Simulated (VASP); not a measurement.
# How long does r²SCAN take for RbCl?

The system is a periodic cell of composition RbCl. A run at the r²SCAN level (2 atoms, 3×3×3 k mesh) finished in 58 s in VASP, with 1 MPI rank on an AMD EPYC (Zen 3). Every run below took under a minute.

Cell: 2 atoms, edges of 4.653 Å, angles of 60°, 35.61 Å³ per atom. Single points with forces, stress and fields on a grid, computed with VASP 6.6.1. Settings: a 3×3×3 k mesh; no spin polarisation.
- PBE (plane waves to 500 eV with PAW (Cl, Rb_sv)): 7.6 s with 1 MPI rank on an Intel Xeon Platinum 8375C (Ice Lake); gap 5.00 eV, pressure 0.9 GPa, largest force 0.025 eV/Å
- r²SCAN (plane waves to 550 eV with PAW (Cl, Rb_sv)): 58 s with 1 MPI rank on an AMD EPYC (Zen 3); gap 5.60 eV, pressure 0.3 GPa, largest force 0.028 eV/Å

No cost ratio is given, since the runs differ in hardware and settings. The time of r²SCAN includes a first step with PBE, which took 12 s.

Each step of the r²SCAN run was launched with `mpirun -np 1 vasp_std > vasp.out`.

Times are wall-clock times, each measured once on a host shared with other jobs, which makes it rough. Gaps are read on the k mesh, which can miss the band edges. Results belong to these settings; their convergence is not shown here.
